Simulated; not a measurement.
# C2HGaS: results and run times by method

C2HGaS (SMILES SC#[C][Ga]) has 5 atoms, and is taken here as neutral and with spin multiplicity 1. A run at the CCSD(T)/def2-TZVP level (153 basis functions) needed 54 s, on 1 thread of an Intel Xeon Platinum 8259CL (Cascade Lake). Every run below took under a minute.

Neighbour distances: Ga–C 2.09 Å, C–S 1.71 Å, C–C 1.22 Å, S–H 1.34 Å. Single points, computed with an electronic-structure code. Hardware for each run: 1 thread of an Intel Xeon Platinum 8259CL (Cascade Lake).
- r²SCAN-D4 (def2-SVP, 83 functions; no search from other starts): 2.4 s; energy −2399.27016 hartree
- HF (STO-3G, 38 functions): 3.9 s; energy −2369.30233 hartree

No cost ratio is given, since the runs differ in settings.

Another geometry was used too. Neighbour distances: Ga–C 2.01 Å, C–S 1.69 Å, C–C 1.23 Å, S–H 1.35 Å. Single point, run with an electronic-structure code. Settings: def2-TZVP (153 functions). CCSD(T) (16 frozen orbitals) took 54 s on 1 thread of an Intel Xeon Platinum 8259CL (Cascade Lake). Result: energy −2397.78964 hartree, correlation energy −0.71620 hartree.

The CCSD(T)/def2-TZVP run was launched with `dft run input.yaml --threads 1 --pin off --max-ram 2610MiB --events-out events.jsonl --progress --plain --runs-dir runs`.

Times are wall-clock times, each measured once on a host shared with other jobs, which makes it rough. The times of the program are those of a development build of December 2026. Unless noted, its times include a search for a lower state from other starts. Results belong to these settings; their convergence is not shown here.
